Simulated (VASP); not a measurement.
# Timings for Mo2NCl2: PBE and r²SCAN

The system is a slab of composition Mo2NCl2. A run at the r²SCAN level (5 atoms, 15×15×1 k mesh) took 19 min in VASP, with 1 MPI rank on an Intel Xeon.

Cell: 5 atoms, edges of 3.071, 3.071 and 36.621 Å, angles of 90°, 90° and 120°. Single point with forces and stress, run with VASP 6.6.1. Settings: plane waves to 520 eV with PAW (Cl, Mo_sv, N); a 15×15×1 k mesh; no spin polarisation. PBE-D3(BJ) took 6.2 min with 1 MPI rank on an AMD EPYC (Zen 5). Result: no gap, largest force 0.015 eV/Å.

Another structure of this composition: 5 atoms, edges of 2.953, 2.953 and 35.512 Å, angles of 90°, 90° and 120°. Single point with forces and stress, run with VASP 6.6.1. Settings: plane waves to 580 eV with PAW (Cl, Mo_sv, N); a 15×15×1 k mesh; no spin polarisation. r²SCAN took 19 min with 1 MPI rank on an Intel Xeon. Result: no gap, largest force 0.352 eV/Å.

The time of r²SCAN includes a first step with PBE, which took 4.6 min.

Each step of the r²SCAN run was launched with `mpirun -np 1 vasp_std > vasp.out`.

Times are wall-clock times, each measured once on a host shared with other jobs, which makes it rough. The results hold for the settings shown, and need not be converged.
